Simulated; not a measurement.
# Timings for Al16PO22: r²SCAN and HSE06

The system is a supercell of composition Al16PO22 with a charge of +2 per cell. A run at the HSE06 level (39 atoms, 1×1×1 shifted k mesh) needed 10 s, on one NVIDIA H100 GPU and 4 threads of an AMD EPYC 7R13 (Zen 3). Every run below took under a minute.

Cell: 39 atoms, edges of 5.139, 10.279 and 10.279 Å, angles of 55.3°, 8.78 Å³ per atom. Single points with forces, populations and analysis of states, run with an electronic-structure code. Settings: a 1×1×1 shifted k mesh; spin-polarised; symmetry off.

| Method | Basis | Gap (eV) | Largest force (eV/Å) | Net moment (μB) | Wall time | Hardware |
| --- | --- | --- | --- | --- | --- | --- |
| r²SCAN | PAW, 500 eV | 1.43 | 0.285 | 1.00 | 31 s | 4 threads, AMD EPYC 7R13 (Zen 3) |
| HSE06 | PAW, 420 eV | 2.20 | 0.383 | 1.00 | 10 s | 1 × NVIDIA H100 + 4 threads, AMD EPYC 7R13 (Zen 3) |

No ratio is drawn from the two times, since the runs differ in hardware and settings.

The HSE06 run was launched with `dft run in.yaml --threads 4 --pin off --max-ram 42750MiB --runs-dir r --events-out ev --progress --plain --backend cuda --devices 0, --max-vram 37GiB`.

Times are wall-clock times, each measured once on a host shared with other jobs, which makes it rough. Other jobs may have used the GPU too. The program was a development build of December 2026, and later builds may differ in speed. With spin, its times can include a search for a lower state. Gaps lie between the cell's highest filled and lowest empty level on the k mesh. The 1×1×1 mesh is coarse, and a denser one would cost more. The results hold for the settings shown, and need not be converged.
